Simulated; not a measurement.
# Timings for C7H5F: HF and r²SCAN

C7H5F (SMILES C#CC1C=CC=C1F) has 13 atoms, and is taken here as neutral and with spin multiplicity 1. A run at the r²SCAN-D4/def2-SVP level (137 basis functions) needed 5.7 s, on 2 threads of an Intel Xeon at 2.5 GHz (Skylake/Cascade Lake).

Neighbour distances: C–F 1.34 Å, C–C 1.20 to 1.50 Å, C–H 1.05 to 1.10 Å. Single points, run with an electronic-structure code. Hardware for each run: 2 threads of an Intel Xeon at 2.5 GHz (Skylake/Cascade Lake).

| Method | Basis | Energy (hartree) | HOMO–LUMO gap (eV) | Wall time | Notes |
| --- | --- | --- | --- | --- | --- |
| r²SCAN-D4 | def2-SVP (137 functions) | −368.99026 | 3.95 | 5.7 s | no search from other starts |
| HF | STO-3G (45 functions) | −362.63185 | – | 0.93 s |  |

No ratio is drawn from the two times, since the runs differ in settings.

The r²SCAN-D4/def2-SVP run was launched with `dft run input.yaml --threads 2 --pin off --max-ram 5220MiB --events-out events.jsonl --progress --plain --runs-dir runs`.

Times are wall-clock times, each measured once on a host shared with other jobs, which makes it rough. The program was a development build of December 2026, and later builds may differ in speed. Unless noted, its times include a search for a lower state from other starts. Results belong to these settings; their convergence is not shown here.
